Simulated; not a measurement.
# YAl2: results and run times by method

The system is a crystal of composition YAl2. A relaxation of cell and atoms at the r²SCAN level (6 atoms, 8×8×8 k mesh) finished in 44 s, on 1 thread of an Arm Neoverse V1. Every run below took under a minute.

Starting cell: 6 atoms, space group Fd-3m, edges of 5.550 Å, angles of 60°, 20.15 Å³ per atom. Relaxations of cell and atoms, computed with an electronic-structure code. Settings: no spin polarisation.

| Method | Basis | k mesh | Relaxed volume (Å³/atom) | Gap (eV) | Wall time | Hardware | Notes |
| --- | --- | --- | --- | --- | --- | --- | --- |
| PBE-D3(BJ) | PAW, 420 eV | 8×8×8 | 19.63 | none | 18 s | 1 thread, Arm Neoverse V2 |  |
| PBEsol | PAW (an earlier set), 420 eV | 7×7×7 | 19.85 | none | 7.5 s | 2 threads, Intel Xeon at 2.3 GHz | also populations and field gradients |
| r²SCAN | PAW, 500 eV | 8×8×8 | 20.19 | none | 44 s | 1 thread, Arm Neoverse V1 |  |

No ratio to PBE-D3(BJ) is drawn for r²SCAN, since the runs differ in hardware and settings.

The r²SCAN run was launched with `dft run input.yaml --threads 1 --pin off --max-ram 2560MiB --backend cpu --events-out ev --progress --plain --runs-dir out`.

Each time is the wall time of a single run on a shared host, where other jobs can slow it. The program was a development build of December 2026, and later builds may differ in speed. Results belong to these settings; their convergence is not shown here.
